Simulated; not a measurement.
# How long does CCSD(T) take for Si2H3F2?

Si2H3F2 has 7 atoms, and is taken here with a charge of +1 and with spin multiplicity 1. A run at the CCSD(T)/def2-TZVPP level (188 basis functions) took 54 s, on 2 threads of an Arm Neoverse V1.

Neighbour distances: Si–Si 2.33 Å, Si–F 1.81 to 1.88 Å, Si–H 1.48 Å, F–H 0.94 Å. No bond of normal length joins Si2H2F and HF, which come within 2.15 Å. Single points, run with an electronic-structure code. Settings: def2-TZVPP (188 functions). Hardware for each run: 2 threads of an Arm Neoverse V1.

| Method | Energy (hartree) | Correlation energy (hartree) | HOMO–LUMO gap (eV) | Wall time | Notes |
| --- | --- | --- | --- | --- | --- |
| PBE-D4 | −779.80828 | – | – | 2.1 s |  |
| r²SCAN-D4 | −780.14813 | – | – | 4.4 s |  |
| B3LYP-D4 | −780.34015 | – | – | 3.0 s |  |
| PBE0-D4 | −779.85436 | – | 4.85 | 2.9 s |  |
| ωB97M-V | −780.20238 | – | – | 9.5 s |  |
| CCSD(T) | −779.09590 | −0.77692 | – | 54 s | 12 frozen orbitals |

On like hardware and at like settings, r²SCAN-D4 took about 2.1 times as long as PBE-D4, ωB97M-V about 4.6 times and CCSD(T) about 26 times.

The CCSD(T) run was launched with `dft run in.yaml --threads 2 --pin off --events-out ev --progress --plain --max-ram 4352MiB`.

Times are wall-clock times, each measured once on a host shared with other jobs, which makes it rough. The program was a development build of December 2026, and later builds may differ in speed. Unless noted, its times include a search for a lower state from other starts. Results belong to these settings; their convergence is not shown here.
